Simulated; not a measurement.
# What BLYP and CCSD(T) cost for C2H6GeSn

C2H6GeSn (SMILES [GeH3][C]#[C][SnH3]) has 10 atoms, and is taken here as neutral and with spin multiplicity 1. A run at the CCSD(T)/def2-TZVPP level (244 basis functions) finished in 3.6 min, on 4 threads of an Arm Neoverse V2. Every run below took under five minutes.

Neighbour distances include: Sn–C 2.08 Å, Ge–C 1.90 Å, C–C 1.21 Å, Sn–H 1.70 Å. Single points, computed with an electronic-structure code. Settings: core potential. Each one ran with 4 threads of an Arm Neoverse V2.

| Method | Basis | Energy (hartree) | Correlation energy (hartree) | HOMO–LUMO gap (eV) | Dipole (D) | Wall time | Notes |
| --- | --- | --- | --- | --- | --- | --- | --- |
| BLYP-D4 | def2-TZVPP (244 functions) | −2371.03386 | – | 5.62 | – | 2.1 s |  |
| revPBE-D4 | def2-TZVPP (244 functions) | −2370.93945 | – | 5.68 | – | 1.8 s |  |
| B97M-V | def2-TZVPP (244 functions) | −2370.68337 | – | 6.08 | – | 8.0 s |  |
| r²SCAN-D4 | def2-TZVPP (244 functions) | −2371.07991 | – | 6.09 | 0.25 | 4.2 s | also forces |
| HSE06-D4 | def2-TZVPP (244 functions) | −2370.69662 | – | 6.93 | – | 3.2 s |  |
| PBE0-D4 | def2-TZVPP (244 functions) | −2370.70349 | – | 7.70 | – | 3.0 s |  |
| ωB97X-V | def2-TZVPP (244 functions) | −2370.82858 | – | 12.10 | – | 8.0 s |  |
| B2PLYP | def2-TZVPP (244 functions) | −2370.40912 | – | – | – | 5.0 s | 15 frozen orbitals |
| MP2 | def2-QZVPP (465 functions) | −2369.33058 | −1.38829 | – | – | 19 s | 15 frozen orbitals |
| RPA@PBE | def2-TZVPP (244 functions) | −2369.23576 | −1.41056 | – | – | 4.7 s | 15 frozen orbitals |
| CCSD(T) | def2-TZVPP (244 functions) | −2368.85209 | −0.95669 | – | – | 3.6 min | 15 frozen orbitals |

With matching settings and hardware, B2PLYP/def2-TZVPP took about 2.3 times as long as BLYP-D4/def2-TZVPP, RPA@PBE/def2-TZVPP about 2.2 times and CCSD(T)/def2-TZVPP about 100 times. No ratio to BLYP-D4/def2-TZVPP is drawn for r²SCAN-D4/def2-TZVPP or MP2/def2-QZVPP, since the runs differ in settings.

The CCSD(T)/def2-TZVPP run was launched with `dft run in.yaml --threads 4 --pin off --events-out ev --progress --plain --max-ram 10444MiB`.

Times are wall-clock times, each measured once on a shared host, where other jobs can slow it. The times of the program are those of a development build of December 2026. Unless noted, its times include a search for a lower state from other starts. Results belong to these settings; their convergence is not shown here.
